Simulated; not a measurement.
What PBE and CCSD(T) cost for C3H9BSi

C3H9BSi (SMILES CBC=C[SiH3]) has 14 atoms, and is taken here as neutral and with spin multiplicity 1. A run at the CCSD(T)/def2-TZVPP level (292 basis functions) needed 4.6 min, on 4 threads of an Arm Neoverse V1. Every run below took under five minutes.

Neighbour distances include: Si–C 1.87 Å, C–C 1.34 Å, B–C 1.55 to 1.56 Å, Si–H 1.49 Å. Single points, computed with an electronic-structure code. Hardware for each run: 4 threads of an Arm Neoverse V1.

Method     Basis                       Energy (hartree)  Correlation energy (hartree)  HOMO–LUMO gap (eV)  Dipole (D)  Wall time  Notes
PBE-D4     def2-TZVPP (292 functions)  −433.74192        –                             4.12                0.61        4.2 s      also forces
r²SCAN-D4  def2-TZVPP (292 functions)  −433.98356        –                             4.57                0.60        8.0 s      also forces
B3LYP-D4   def2-TZVPP (292 functions)  −434.16052        –                             5.76                0.55        10 s       also forces
PBE0-D4    def2-TZVPP (292 functions)  −433.79988        –                             6.16                –           6.0 s
ωB97X-V    def2-TZVPP (292 functions)  −434.01913        –                             10.61               –           13 s
B2PLYP     def2-TZVPP (292 functions)  −433.84106        –                             –                   –           11 s       9 frozen orbitals
MP2        def2-QZVPP (568 functions)  −433.28751        −0.77091                      –                   –           55 s       9 frozen orbitals
CCSD(T)    def2-TZVPP (292 functions)  −433.32030        −0.81935                      –                   –           4.6 min    9 frozen orbitals

With matching settings and hardware, r²SCAN-D4/def2-TZVPP took about 1.9 times as long as PBE-D4/def2-TZVPP, and B3LYP-D4/def2-TZVPP about 2.4 times. No ratio to PBE-D4/def2-TZVPP is drawn for the other higher levels, since the runs differ in settings.

The CCSD(T)/def2-TZVPP run was launched with:
    dft run in.yaml --threads 4 --pin off --events-out ev --progress --plain --max-ram 10444MiB

Each time is the wall time of a single run on a shared host, where other jobs can slow it. The program was a development build of December 2026, and later builds may differ in speed. Unless noted, its times include a search for a lower state from other starts. Results belong to these settings; their convergence is not shown here.
